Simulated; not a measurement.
# How long does r²SCAN take for LiPb?

The system is a crystal of composition LiPb. A relaxation of cell and atoms at the r²SCAN level (2 atoms, 18×18×14 k mesh) finished in 5.1 min, on 1 thread of an Arm Neoverse V1. Every run below took under ten minutes.

Starting cell: 2 atoms, space group P4/mmm, edges of 3.253, 3.253 and 4.264 Å, angles of 90°, 22.56 Å³ per atom. Relaxations of cell and atoms, computed with an electronic-structure code. Settings: an 18×18×14 k mesh; no spin polarisation.

| Method | Basis | Relaxed volume (Å³/atom) | Gap (eV) | Wall time | Hardware |
| --- | --- | --- | --- | --- | --- |
| PBE | PAW, 420 eV | 22.81 | none | 2.3 min | 1 thread, Intel Xeon Platinum 8488C (Sapphire Rapids) |
| r²SCAN | PAW, 500 eV | 22.65 | none | 5.1 min | 1 thread, Arm Neoverse V1 |

No cost ratio is given, since the runs differ in hardware and settings.

The r²SCAN run was launched with `dft run input.yaml --threads 1 --pin off --max-ram 3072MiB --backend cpu --events-out ev --progress --plain --runs-dir out`.

Each time is the wall time of a single run on a host shared with other jobs, which makes it rough. The program was a development build of December 2026, and later builds may differ in speed. The results hold for the settings shown, and need not be converged.
